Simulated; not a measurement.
# What r²SCAN and CCSD(T) cost for GaN2H4Cl

GaN2H4Cl (SMILES N[NH][GaH][Cl]) has 8 atoms, and is taken here as neutral and with spin multiplicity 1. A run at the CCSD(T)/def2-SVP level (98 basis functions) finished in 7.2 s, on 2 threads of an Arm Neoverse V2. Every run below took under ten seconds.

Neighbour distances include: Ga–Cl 2.16 Å, Ga–N 1.81 Å, N–N 1.40 Å, Ga–H 1.55 Å. Single points, computed with an electronic-structure code. Hardware for each run: 2 threads of an Arm Neoverse V2.

| Method | Basis | Energy (hartree) | Correlation energy (hartree) | Wall time | Notes |
| --- | --- | --- | --- | --- | --- |
| MP2 | def2-TZVPP (208 functions) | −2494.90844 | −0.83918 | 4.5 s | 16 frozen orbitals |
| CCSD(T) | def2-SVP (98 functions) | −2494.25985 | −0.72914 | 7.2 s | 16 frozen orbitals |

No ratio is drawn from the two times, since the runs differ in settings.

Another geometry was used too. Neighbour distances include: Ga–Cl 2.06 Å, Ga–N 1.84 Å, N–N 1.43 Å, Ga–H 1.55 Å. Single point, run with an electronic-structure code. Settings: def2-SVP (98 functions); no search from other starts. r²SCAN-D4 took 1.8 s on 2 threads of an Arm Neoverse V2. Result: energy −2496.41344 hartree, HOMO–LUMO gap 4.85 eV.

The CCSD(T)/def2-SVP run was launched with `dft run input.yaml --threads 2 --pin off --max-ram 5220MiB --events-out events.jsonl --progress --plain --runs-dir runs`.

Times are wall-clock times, each measured once on a host shared with other jobs, which makes it rough. The times of the program are those of a development build of December 2026. Unless noted, its times include a search for a lower state from other starts. The results hold for the settings shown, and need not be converged.
